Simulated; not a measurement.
# Si2N2HF at 2 levels of theory: results, times and hardware

Si2N2HF has 6 atoms, and is taken here as neutral and with spin multiplicity 1. A run at the r²SCAN-D4/def2-SVP level (83 basis functions) took 1.4 s, on 2 threads of an Arm Neoverse V2. Every run below took under ten seconds.

Neighbour distances: Si–Si 2.30 Å, Si–F 1.59 Å, Si–N 1.71 to 1.73 Å, Si–H 1.44 Å. Single points, run with an electronic-structure code. Hardware for each run: 2 threads of an Arm Neoverse V2.
- r²SCAN-D4 (def2-SVP, 83 functions; no search from other starts): 1.4 s; energy −788.41488 hartree, HOMO–LUMO gap 2.15 eV
- HF (STO-3G, 34 functions): 0.14 s; energy −777.13691 hartree

No cost ratio is given, since the runs differ in settings.

The r²SCAN-D4/def2-SVP run was launched with `dft run input.yaml --threads 2 --pin off --max-ram 4350MiB --events-out events.jsonl --progress --plain --runs-dir runs`.

Times are wall-clock times, each measured once on a host shared with other jobs, which makes it rough. The times of the program are those of a development build of December 2026. Unless noted, its times include a search for a lower state from other starts. Results belong to these settings; their convergence is not shown here.
